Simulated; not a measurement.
# What PBE and CCSDT(Q) cost for HfN2

HfN2 has 3 atoms, and is taken here with a charge of +1 and with spin multiplicity 6, which need not be its ground state. A run at the CCSDT(Q)/def2-SVP level (60 basis functions) took 25 s, on one NVIDIA H100 GPU and 2 threads of an AMD EPYC 7R13 (Zen 3). Every run below took under five minutes.

Neighbour distances: Hf–N 1.96 Å. Single points, run with an electronic-structure code. Settings: def2-SVP (60 functions); unrestricted; core potential.

| Method | Energy (hartree) | Correlation energy (hartree) | Wall time | Hardware | Notes |
| --- | --- | --- | --- | --- | --- |
| PBE | −156.75325 | – | 16 s | 1 thread, AMD EPYC 7R13 (Zen 3) |  |
| r²SCAN | −156.81757 | – | 89 s | 1 thread, AMD EPYC 7R13 (Zen 3) | also forces |
| HF | −155.83220 | – | 8.0 s | 1 thread, AMD EPYC 7R13 (Zen 3) |  |
| B3LYP | −156.86251 | – | 11 s | 1 thread, AMD EPYC 7R13 (Zen 3) |  |
| PBE0 | −156.70880 | – | 14 s | 1 thread, AMD EPYC 7R13 (Zen 3) | also forces |
| r²SCANh | −156.79169 | – | 45 s | 1 thread, AMD EPYC 7R13 (Zen 3) |  |
| B2PLYP | −156.56865 | – | 12 s | 1 thread, AMD EPYC 7R13 (Zen 3) | 6 frozen orbitals |
| RPA@PBE | −156.29786 | −0.58281 | 15 s | 1 thread, AMD EPYC 7R13 (Zen 3) | 6 frozen orbitals |
| CCSDT(Q) | −156.13823 | −0.30730 | 25 s | 1 × NVIDIA H100 + 2 threads, AMD EPYC 7R13 (Zen 3) | 6 frozen orbitals |

No ratio to PBE is drawn for the higher levels, because of different hardware or settings or searches for a lower state. Some correlated runs don't start from the lowest Hartree–Fock determinant. ⟨S²⟩ of the unrestricted determinant reaches 8.91, against 8.75 for a pure spin state. The T1 diagnostic reaches 0.095, so coupled cluster is less dependable here than usual.

The CCSDT(Q) run was launched with `dft run in.yaml --threads 2 --pin off --events-out ev --progress --plain --max-ram 16896MiB --backend cuda --devices 0, --max-vram 18GiB`.

Times are wall-clock times, each measured once on a host shared with other jobs, which makes it rough. Other jobs may have used the GPU too. The times of the program are those of a development build of December 2026. Unless noted, its times include a search for a lower state from other starts. The results hold for the settings shown, and need not be converged.
